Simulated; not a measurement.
# The cost of calculations on CH6InSi

CH6InSi has 9 atoms, and is taken here with a charge of −1 and with spin multiplicity 1. A run at the CCSD(T)/def2-SVPD level (124 basis functions) needed 36 s, on 2 threads of an Intel Xeon at 2.5 GHz (Skylake/Cascade Lake). Every run below took under a minute.

Neighbour distances include: In–C 2.37 Å, Si–C 1.84 Å, In–H 1.89 Å, Si–H 1.50 to 1.52 Å. Single points, computed with an electronic-structure code. Settings: core potential. Each run used 2 threads of an Intel Xeon at 2.5 GHz (Skylake/Cascade Lake).

| Method | Basis | Energy (hartree) | Correlation energy (hartree) | HOMO–LUMO gap (eV) | Wall time | Notes |
| --- | --- | --- | --- | --- | --- | --- |
| PBE0 | def2-TZVPD (190 functions) | −521.19463 | – | 3.13 | 14 s | also forces |
| MP2 | def2-TZVPPD (243 functions) | −520.13172 | −0.61934 | – | 24 s | 10 frozen orbitals |
| CCSD(T) | def2-SVPD (124 functions) | −519.80146 | −0.43989 | – | 36 s | 10 frozen orbitals |

No ratio to PBE0/def2-TZVPD is drawn for MP2/def2-TZVPPD or CCSD(T)/def2-SVPD, since the runs differ in settings.

The CCSD(T)/def2-SVPD run was launched with `dft run input.yaml --threads 2 --pin off --max-ram 4350MiB --events-out events.jsonl --progress --plain --runs-dir runs`.

Times are wall-clock times, each measured once on a host shared with other jobs, which makes it rough. The program was a development build of December 2026, and later builds may differ in speed. Unless noted, its times include a search for a lower state from other starts. Results belong to these settings; their convergence is not shown here.
